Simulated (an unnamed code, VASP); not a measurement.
RbAuBr3: results and run times by method

The system is a periodic cell of composition RbAuBr3. A relaxation of cell and atoms at the r²SCAN+rVV10 level (10 atoms, 4×4×4 k mesh) finished in 67 min in VASP, with 1 MPI rank on an Intel Xeon.

Starting cell: 10 atoms, edges of 7.506 Å, angles of 120°, 120° and 90°, 29.91 Å³ per atom. Relaxation of cell and atoms, computed with VASP 6.6.1. Settings: plane waves to 550 eV with PAW (Au, Br, Rb_sv); a 4×4×4 k mesh; no spin polarisation. r²SCAN+rVV10 took 67 min with 1 MPI rank on an Intel Xeon. Result: relaxed volume 30.30 Å³/atom, no gap.

The time of r²SCAN+rVV10 includes a first relaxation with PBE, which took 8.6 min.

Starting cell: 10 atoms, space group I4/mcm, edges of 7.853 Å, angles of 120.2°, 120.2° and 89.7°, 34.16 Å³ per atom. Relaxation of cell and atoms, computed with the unnamed code. Settings: plane waves to 420 eV with PAW; a 4×4×4 k mesh; no spin polarisation; PBEsol. Result: relaxed volume 29.91 Å³/atom, no gap.

Each step of the r²SCAN+rVV10 run was launched with:
    mpirun -np 1 vasp_std > vasp.out

Times are wall-clock times, each measured once on a shared host, where other jobs can slow it. Results belong to these settings; their convergence is not shown here.
